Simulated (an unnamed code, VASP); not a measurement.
# The cost of calculations on TaCo

The system is a crystal of composition TaCo. A run at the r²SCAN+U level (2 atoms, 7×7×7 k mesh) needed 35 s in VASP, with 1 MPI rank on an AMD EPYC 7R13 (Zen 3).

Starting cell: 2 atoms, space group Fm-3m, edges of 3.513 Å, angles of 60°, 15.33 Å³ per atom. Relaxation of cell and atoms, computed with the unnamed code. Further output: fields on a grid. Settings: plane waves to 420 eV with PAW; a 20×20×20 k mesh; no spin polarisation; PBE. Result: relaxed volume 15.36 Å³/atom, no gap.

Another cell: 2 atoms, space group Fm-3m, edges of 3.205 Å, angles of 60°, 11.64 Å³ per atom. Single point, computed with VASP 6.6.1. Settings: plane waves to 520 eV with PAW (Co, Ta_pv); a 7×7×7 k mesh; no spin polarisation. r²SCAN+U (U = 6.58 eV on Co) took 35 s with 1 MPI rank on an AMD EPYC 7R13 (Zen 3). Result: no gap, pressure 70.2 GPa.

The time of r²SCAN+U includes a first step with PBE, which took 7.6 s.

Each step of the r²SCAN+U run was launched with `mpirun -np 1 vasp_std > vasp.out`.

Each time is the wall time of a single run on a shared host, where other jobs can slow it. Results belong to these settings; their convergence is not shown here.
